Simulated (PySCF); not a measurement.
# What ωB97X-D and PBE0 cost for C10H26N2Si

C10H26N2Si (SMILES CC(C)(C)N[Si](C)(C)NC(C)(C)C) has 39 atoms, and is taken here as neutral and with spin multiplicity 1. An NMR calculation at the PBE0/pcSseg-1 level (358 basis functions) needed 1.8 min in PySCF, on 2 threads of an AMD EPYC 7R43 (Zen 3).

Neighbour distances include: Si–N 1.74 Å, Si–C 1.88 Å, C–N 1.46 Å, C–C 1.53 to 1.54 Å. NMR calculations, run with PySCF 2.14.0 (with in-house routines). Settings: pcSseg-1 (358 functions); density fitting. Each run used 2 threads of an AMD EPYC 7R43 (Zen 3).
- PBE0 (also fields on a grid): 1.8 min; mean C shielding 152.3 ppm, mean H shielding 30.44 ppm, HOMO–LUMO gap 7.20 eV
- ωB97X-D: 2.0 min; mean C shielding 152.4 ppm, mean H shielding 30.57 ppm, HOMO–LUMO gap 10.82 eV

No ratio is drawn from the two times, since the runs differ in settings.

Each time is the wall time of a single run on a shared host, where other jobs can slow it. Results belong to these settings; their convergence is not shown here.
